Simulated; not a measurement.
Timings for C3H12FN3Zr: BLYP, CCSD(T) and more

C3H12FN3Zr has 20 atoms, and is taken here as neutral and with spin multiplicity 1. A run at the CCSD(T)/def2-TZVPP level (441 basis functions) took 36 s, on one NVIDIA H100 GPU and 5 threads of an AMD EPYC 7R13 (Zen 3).

Neighbour distances include: Zr–F 1.94 Å, Zr–N 2.04 Å, Zr–C 3.08 to 3.09 Å, C–N 1.45 Å. Single points, computed with an electronic-structure code. Settings: core potential. Each run used one NVIDIA H100 GPU and 5 threads of an AMD EPYC 7R13 (Zen 3).

Method     Basis                       Energy (hartree)  Correlation energy (hartree)  HOMO–LUMO gap (eV)  Dipole (D)  Wall time  Notes
BLYP-D4    def2-TZVPP (441 functions)  −432.91796        –                             4.21                –           11 s
revPBE-D4  def2-TZVPP (441 functions)  −433.00302        –                             4.26                –           13 s
B97M-V     def2-TZVPP (441 functions)  −432.98892        –                             4.72                –           14 s
r²SCAN-D4  def2-TZVPP (441 functions)  −432.86204        –                             4.74                2.17        13 s       also forces
HSE06-D4   def2-TZVPP (441 functions)  −432.58168        –                             5.58                –           13 s
PBE0-D4    def2-TZVPP (441 functions)  −432.60384        –                             6.34                –           10 s
ωB97X-V    def2-TZVPP (441 functions)  −432.88838        –                             10.32               –           12 s
B2PLYP     def2-TZVPP (441 functions)  −432.65969        –                             –                   –           12 s       7 frozen orbitals
MP2        def2-QZVPP (840 functions)  −432.20081        −1.93433                      –                   –           14 s       7 frozen orbitals
RPA@PBE    def2-TZVPP (441 functions)  −432.95406        −2.82065                      –                   –           14 s       7 frozen orbitals
CCSD(T)    def2-TZVPP (441 functions)  −432.14588        −1.90216                      –                   –           36 s       7 frozen orbitals

No ratio to BLYP-D4/def2-TZVPP is drawn for the higher levels, because of different settings or a GPU on a shared host. A busy host probably lengthened several of these runs.

The CCSD(T)/def2-TZVPP run was launched with:
    dft run in.yaml --threads 5 --pin off --events-out ev --progress --plain --max-ram 66560MiB --backend cuda --devices 0, --max-vram 37GiB

Times are wall-clock times, each measured once on a shared host, where other jobs can slow it. Other jobs may have used the GPU too. The program was a development build of December 2026, and later builds may differ in speed. Unless noted, its times include a search for a lower state from other starts. Results belong to these settings; their convergence is not shown here.
